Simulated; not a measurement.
# What PBE and PBE0 cost for C2H6GaN

C2H6GaN has 10 atoms, and is taken here as neutral and with spin multiplicity 3, which need not be its ground state. A run at the PBE0-D4/def2-TZVP level (177 basis functions) needed 14 s, on 4 threads of an AMD EPYC 7B13 (Zen 3).

Neighbour distances include: Ga–N 2.12 Å, C–N 1.16 Å, C–C 1.45 Å, Ga–H 1.57 Å. Single points, computed with an electronic-structure code. Settings: def2-TZVP (177 functions); unrestricted; no search from other starts. Each one ran with 4 threads of an AMD EPYC 7B13 (Zen 3).
- PBE-D4 (started from an earlier run): 4.4 s; energy −2058.77229 hartree
- r²SCAN-D4 (started from an earlier run): 9.0 s; energy −2059.14486 hartree
- PBE0-D4: 14 s; energy −2058.81108 hartree

No ratio to PBE-D4 is drawn for r²SCAN-D4 or PBE0-D4, because of different settings or a start from an earlier run.

The PBE0-D4 run was launched with `dft run in.yaml --threads 4 --pin off --events-out ev --progress --plain --max-ram 3916MiB`.

Times are wall-clock times, each measured once on a shared host, where other jobs can slow it. The times of the program are those of a development build of December 2026. Results belong to these settings; their convergence is not shown here.
